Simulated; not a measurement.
# Timings for Ge2H5O2F: BLYP and B3LYP

Ge2H5O2F has 10 atoms, and is taken here as neutral and with spin multiplicity 1. A geometry optimisation at the B3LYP-D4/def2-SVP level (131 basis functions) needed 67 s, on 4 threads of an Arm Neoverse V1. Every run below took under five minutes.

Neighbour distances at the start include: Ge–Ge 2.40 Å, Ge–F 1.68 Å, Ge–O 1.77 Å, Ge–H 1.55 Å. Geometry optimisation, run with an electronic-structure code. Settings: def2-SVP (131 functions). B3LYP-D4 took 67 s on 4 threads of an Arm Neoverse V1. Result: energy −4406.78030 hartree, dipole 1.14 D.

Neighbour distances at the start include: Ge–Ge 2.40 Å, Ge–F 1.68 Å, Ge–O 1.77 Å, Ge–H 1.55 Å. Geometry optimisation, run with an electronic-structure code. Settings: def2-SVP (131 functions). BLYP took 31 s on 4 threads of an Arm Neoverse V1. Result: energy −4406.74270 hartree, dipole 1.15 D.

The B3LYP-D4 run was launched with `dft run input.yaml --threads 4 --pin off --max-ram 5120MiB --backend cpu --events-out ev --progress --plain --runs-dir out`.

Times are wall-clock times, each measured once on a host shared with other jobs, which makes it rough. The program was a development build of December 2026, and later builds may differ in speed. Unless noted, its times include a search for a lower state from other starts. Results belong to these settings; their convergence is not shown here.
